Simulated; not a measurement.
# What PBE and PBE0 cost for Al15As15H34

Al15As15H34 has 64 atoms, and is taken here with a charge of +1 and with spin multiplicity 2. A run at the PBE0-D4/def2-SVP level (920 basis functions) needed 26 s, on one NVIDIA H100 GPU and 11 threads of an AMD EPYC 7R13 (Zen 3). Every run below took under a minute.

Neighbour distances: Al–As 2.40 to 2.98 Å, Al–Al 2.98 Å, As–H 1.52 to 1.54 Å, Al–H 1.59 to 1.72 Å. Single points, run with an electronic-structure code. Settings: def2-SVP (920 functions); unrestricted; no search from other starts; density fitting. Hardware for each run: one NVIDIA H100 GPU and 11 threads of an AMD EPYC 7R13 (Zen 3).

| Method | Energy (hartree) | Wall time | Notes |
| --- | --- | --- | --- |
| PBE-D4 | −37183.46636 | 19 s | started from an earlier run |
| PBE0-D4 | −37184.86790 | 26 s |  |
| r²SCAN0-D4 | −37189.86938 | 29 s | started from an earlier run |

No ratio to PBE-D4 is drawn for PBE0-D4 or r²SCAN0-D4, because of different settings or a start from an earlier run.

The PBE0-D4 run was launched with `dft run in.yaml --threads 11 --pin off --events-out ev --progress --plain --max-ram 110592MiB --backend cuda --devices 0, --max-vram 75GiB`.

Times are wall-clock times, each measured once on a shared host, where other jobs can slow it. The times of the program are those of a development build of December 2026. Results belong to these settings; their convergence is not shown here.
